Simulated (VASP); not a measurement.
# The cost of calculations on V4AgCu3O12

The system is a crystal of composition V4AgCu3O12. A run at the r²SCAN level (20 atoms, 7×7×7 k mesh) took 57 min in VASP, with 1 MPI rank on an AMD EPYC (Zen 5).

Cell: 20 atoms, space group Im-3, edges of 6.304 Å, angles of 109.5°, 9.64 Å³ per atom. Single points with forces and stress, computed with VASP 6.6.1. Settings: a 7×7×7 k mesh; no spin polarisation.
- LDA (plane waves to 520 eV with PAW (Ag, Cu, O, V_sv); also field gradients): 13 min with 1 MPI rank on an Intel Xeon Platinum 8488C (Sapphire Rapids); no gap, pressure −12.1 GPa, largest force 0.088 eV/Å
- PBE (plane waves to 600 eV with PAW (Ag, Cu, O, V_sv)): 14 min with 1 MPI rank on an AMD EPYC 9R45 (Zen 5); no gap, pressure 3.2 GPa, largest force 0.022 eV/Å
- r²SCAN (plane waves to 580 eV with PAW (Ag, Cu, O, V_sv); also field gradients): 57 min with 1 MPI rank on an AMD EPYC (Zen 5); no gap, pressure −3.3 GPa, largest force 0.039 eV/Å

No ratio to PBE is drawn for r²SCAN, since the runs differ in hardware and settings. The time of r²SCAN includes a first step with PBE, which took 16 min.

Each step of the r²SCAN run was launched with `mpirun -np 1 vasp_std > vasp.out`.

Times are wall-clock times, each measured once on a host shared with other jobs, which makes it rough. The results hold for the settings shown, and need not be converged.
